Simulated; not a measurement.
C2H2F2Te at 2 levels of theory: results, times and hardware

C2H2F2Te (SMILES F[Te]1(F)C=C1) has 7 atoms, and is taken here as neutral and with spin multiplicity 1. A run at the r²SCAN-D4/def2-SVP level (92 basis functions) took 6.3 s, on 1 thread of an AMD EPYC (Zen 3).

Neighbour distances: Te–F 2.08 Å, C–Te 2.16 Å, C–C 1.27 Å, C–H 1.06 Å. Single points, run with an electronic-structure code. Each one ran with 1 thread of an AMD EPYC (Zen 3).

Method     Basis                    Energy (hartree)  Wall time  Notes
r²SCAN-D4  def2-SVP (92 functions)  −544.76957        6.3 s      no search from other starts; core potential
HF         STO-3G (49 functions)    −6818.83784       1.8 s

No ratio is drawn from the two times, since the runs differ in settings.

The r²SCAN-D4/def2-SVP run was launched with:
    dft run input.yaml --threads 1 --pin off --max-ram 2610MiB --events-out events.jsonl --progress --plain --runs-dir runs

Times are wall-clock times, each measured once on a host shared with other jobs, which makes it rough. The times of the program are those of a development build of December 2026. Unless noted, its times include a search for a lower state from other starts. The results hold for the settings shown, and need not be converged.
